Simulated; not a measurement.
# C2H2BS: results and run times by method

C2H2BS has 6 atoms, and is taken here as neutral and with spin multiplicity 2. A run at the CCSD(T)/def2-TZVPP level (163 basis functions) needed 1.9 min, on 2 threads of an Arm Neoverse V1. Every run below took under five minutes.

Neighbour distances: C–S 1.60 to 1.63 Å, B–C 1.34 Å, C–H 1.08 Å. Single points, run with an electronic-structure code. Settings: def2-TZVPP (163 functions); unrestricted. Each one ran with 2 threads of an Arm Neoverse V1.
- PBE-D4: 4.4 s; energy −499.99387 hartree
- r²SCAN-D4: 9.5 s; energy −500.21253 hartree
- B3LYP-D4: 6.5 s; energy −500.32409 hartree
- PBE0-D4: 6.0 s; energy −500.02580 hartree
- ωB97M-V: 33 s; energy −500.21818 hartree
- CCSD(T) (8 frozen orbitals): 1.9 min; energy −499.56823 hartree, correlation energy −0.59780 hartree

No ratio to PBE-D4 is drawn for the higher levels, because of different settings or searches for a lower state. ⟨S²⟩ of the unrestricted determinant reaches 1.62, against 0.75 for a pure spin state. The T1 diagnostic reaches 0.056, so coupled cluster is less dependable here than usual.

The CCSD(T) run was launched with `dft run in.yaml --threads 2 --pin off --events-out ev --progress --plain --max-ram 4352MiB`.

Times are wall-clock times, each measured once on a host shared with other jobs, which makes it rough. The times of the program are those of a development build of December 2026. Unless noted, its times include a search for a lower state from other starts. Results belong to these settings; their convergence is not shown here.
